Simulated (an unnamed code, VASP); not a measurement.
# Ca5Mg11O16: results and run times by method

The system is a periodic cell of composition Ca5Mg11O16. A run at the HSE06 level (64 atoms, 1×1×1 k mesh) needed 7.4 min in VASP, with 4 MPI ranks on an Intel Xeon Platinum 8375C (Ice Lake).

Cell: 64 atoms, space group P1, edges of 8.822 Å, angles of 90°, 10.73 Å³ per atom. Single points with forces and stress, run with VASP 6.6.1. Settings: plane waves to 520 eV with PAW (Ca_sv, Mg, O); no spin polarisation.
- PBEsol (1×1×1 shifted mesh): 10 min with 1 MPI rank on an Intel Xeon Platinum 8481C (Sapphire Rapids); gap 5.78 eV, pressure 0.0 GPa, largest force 0.074 eV/Å
- HSE06 (1×1×1 mesh; PRECFOCK = Fast): 7.4 min with 4 MPI ranks on an Intel Xeon Platinum 8375C (Ice Lake); gap 5.96 eV, pressure 0.6 GPa, largest force 0.208 eV/Å

No cost ratio is given, since the runs differ in hardware and settings. The time of HSE06 includes a first step with PBE, which took 87 s.

The cell is the same as above. Single point with forces, populations and analysis of states, computed with the unnamed code. Settings: plane waves to 420 eV with PAW; a 1×1×1 k mesh; no spin polarisation. HSE06 result: gap 5.99 eV, largest force 0.141 eV/Å.

Each step of the HSE06 (VASP) run was launched with `mpirun -np 4 vasp_gam > vasp.out`.

Times are wall-clock times, each measured once on a host shared with other jobs, which makes it rough. Gaps are read on the k mesh, which can miss the band edges. The 1×1×1 mesh is coarse, and a denser one would cost more. The results hold for the settings shown, and need not be converged.
